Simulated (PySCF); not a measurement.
# C5H14As: results and run times by method

C5H14As (SMILES CC[As+](C)(C)C) has 20 atoms, and is taken here with a charge of +1 and with spin multiplicity 1. An NMR calculation at the PBE0/pcSseg-1 level (196 basis functions) needed 25 s in PySCF, on 1 thread of an Arm Neoverse V2. Every run below took under a minute.

Neighbour distances: C–As 1.91 to 1.93 Å, C–C 1.52 Å, C–H 1.10 Å. NMR calculations, computed with PySCF 2.14.0 (with in-house routines). Settings: pcSseg-1 (196 functions); density fitting. Each run used 1 thread of an Arm Neoverse V2.

| Method | Mean C shielding (ppm) | Mean H shielding (ppm) | HOMO–LUMO gap (eV) | Wall time | Notes |
| --- | --- | --- | --- | --- | --- |
| B97-2 | 172.8 | 29.66 | 10.09 | 24 s |  |
| PBE0 | 174.2 | 29.57 | 10.31 | 25 s | also field gradients |

No ratio is drawn from the two times, since the runs differ in settings.

Each time is the wall time of a single run on a host shared with other jobs, which makes it rough. Results belong to these settings; their convergence is not shown here.
